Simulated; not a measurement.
# What PBE and r²SCAN cost for InGa7As8

The system is a periodic cell of composition InGa7As8. A relaxation of cell and atoms at the r²SCAN level (16 atoms, 4×4×4 k mesh) finished in 4.5 min, on 8 threads of an Arm Neoverse V2.

Starting cell: 16 atoms, space group P1, edges of 6.985, 6.985 and 8.066 Å, angles of 90°, 106.8° and 99.6°, 23.19 Å³ per atom. Relaxations of cell and atoms, run with an electronic-structure code. Settings: a 4×4×4 k mesh; no spin polarisation.

| Method | Basis | Relaxed volume (Å³/atom) | Gap (eV) | Wall time | Hardware |
| --- | --- | --- | --- | --- | --- |
| PBE | PAW (an earlier set), 420 eV | 24.41 | none | 2.0 min | 8 threads, Intel Xeon Platinum 8259CL (Cascade Lake) |
| PBEsol | PAW (an earlier set), 420 eV | 23.33 | 0.23 | 95 s | 8 threads, Intel Xeon Platinum 8259CL (Cascade Lake) |
| r²SCAN | PAW (an earlier set), 500 eV | 23.40 | 0.76 | 4.5 min | 8 threads, Arm Neoverse V2 |

No ratio to PBE is drawn for r²SCAN, since the runs differ in hardware and settings.

The r²SCAN run was launched with `dft run input.yaml --threads 8 --pin off --max-ram 22528MiB --backend cpu --events-out ev --progress --plain --runs-dir out`.

Times are wall-clock times, each measured once on a shared host, where other jobs can slow it. The times of the program are those of a development build of December 2026. Gaps are read on the k mesh, which can miss the band edges. The results hold for the settings shown, and need not be converged.
